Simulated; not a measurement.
# CH6GeOS at 2 levels of theory: results, times and hardware

CH6GeOS (SMILES S.[H][O+]=[Ge-][CH3]) has 10 atoms, and is taken here as neutral and with spin multiplicity 1. A run at the r²SCAN-D4/def2-SVP level (108 basis functions) took 2.3 s, on 2 threads of an Arm Neoverse V1. Every run below took under ten seconds.

Neighbour distances include: Ge–O 1.80 Å, Ge–C 2.07 Å, S–H 1.33 Å, O–H 0.95 Å. No bond of normal length joins CH4GeO and H2S, which come within 2.65 Å. Single points, computed with an electronic-structure code. Hardware for each run: 2 threads of an Arm Neoverse V1.

| Method | Basis | Energy (hartree) | Wall time | Notes |
| --- | --- | --- | --- | --- |
| r²SCAN-D4 | def2-SVP (108 functions) | −2591.56860 | 2.3 s | no search from other starts |
| HF | STO-3G (43 functions) | −2559.61999 | 0.24 s |  |

No ratio is drawn from the two times, since the runs differ in settings.

The r²SCAN-D4/def2-SVP run was launched with `dft run input.yaml --threads 2 --pin off --max-ram 4350MiB --events-out events.jsonl --progress --plain --runs-dir runs`.

Each time is the wall time of a single run on a shared host, where other jobs can slow it. The times of the program are those of a development build of December 2026. Unless noted, its times include a search for a lower state from other starts. The results hold for the settings shown, and need not be converged.
